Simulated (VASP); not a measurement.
# Timings for PrAs: PBE and r²SCAN

The system is a crystal of composition PrAs. A run at the r²SCAN level (2 atoms, 10×10×10 k mesh) took 17 min in VASP, with 1 MPI rank on an Intel Xeon.

Cell: 2 atoms, space group F-43m, edges of 4.721 Å, angles of 60°, 37.20 Å³ per atom. Single points with populations and fields on a grid, computed with VASP 6.6.1. Settings: spin-polarised. Hardware for each run: 1 MPI rank on an Intel Xeon.

| Method | Basis | k mesh | Gap (eV) | Pressure (GPa) | Net moment (μB) | Wall time |
| --- | --- | --- | --- | --- | --- | --- |
| PBE | PAW (As, Pr), 600 eV | 6×6×6 | none | −0.2 | 2.00 | 1.7 min |
| r²SCAN | PAW (As, Pr), 800 eV | 10×10×10 | none | 0.0 | 2.00 | 17 min |

No ratio is drawn from the two times, since the runs differ in settings. The time of r²SCAN includes a first step with PBE, which took 5.7 min.

Each step of the r²SCAN run was launched with `mpirun -np 1 vasp_std > vasp.out`.

Times are wall-clock times, each measured once on a host shared with other jobs, which makes it rough. Some runs may not have reached the lowest state. The results hold for the settings shown, and need not be converged.
